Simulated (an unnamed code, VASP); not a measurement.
# Tl at 5 levels of theory: results, times and hardware

The system is a crystal of composition Tl. A run at the PBE0 level (1 atom, 6×6×6 k mesh) needed 22 min in VASP, with 1 MPI rank on an Intel Xeon.

Cell: 1 atom, space group Im-3m, edges of 3.388 Å, angles of 109.5°, 29.93 Å³ per atom. Single points, run with VASP 6.6.1. Settings: a 6×6×6 k mesh.

| Method | Basis | Gap (eV) | Pressure (GPa) | Net moment (μB) | Wall time | Hardware | Notes |
| --- | --- | --- | --- | --- | --- | --- | --- |
| PBE | PAW (Tl_d), 520 eV | none | 1.4 | – | 4.6 s | 1 MPI rank, AMD EPYC 9R45 (Zen 5) | no spin polarisation; also fields on a grid |
| r²SCAN | PAW (Tl_d), 520 eV | none | 0.2 | – | 18 s | 1 MPI rank, Intel Xeon Platinum 8559C (Emerald Rapids) | no spin polarisation; also fields on a grid |
| PBE0 | PAW (Tl_d), 400 eV | none | 0.1 | 0.09 | 22 min | 1 MPI rank, Intel Xeon | spin-polarised; also populations |
| r²SCAN50-D4 | PAW (Tl_d), 440 eV | none | −1.6 | – | 9.2 min | 1 MPI rank, Intel Xeon Platinum 8375C (Ice Lake) | no spin polarisation |

No ratio to PBE is drawn for r²SCAN, PBE0 or r²SCAN50-D4, since the runs differ in hardware and settings. The times of r²SCAN, PBE0 and r²SCAN50-D4 include a first step with PBE, which took 4.4 s, 6.6 s and 2.1 s.

Starting cell: 3 atoms, space group P6/mmm, edges of 5.411, 5.411 and 3.317 Å, angles of 90°, 90° and 120°, 28.04 Å³ per atom. Relaxations of cell and atoms, computed with the unnamed code. Settings: a 7×7×10 k mesh; no spin polarisation.

| Method | Basis | Relaxed volume (Å³/atom) | Gap (eV) |
| --- | --- | --- | --- |
| PBEsol | PAW (another set), 420 eV | 28.77 | none |
| r²SCAN | PAW (another set), 500 eV | 30.26 | none |

Each step of the PBE0 run was launched with `mpirun -np 1 vasp_std > vasp.out`.

Times are wall-clock times, each measured once on a shared host, where other jobs can slow it. The results hold for the settings shown, and need not be converged.
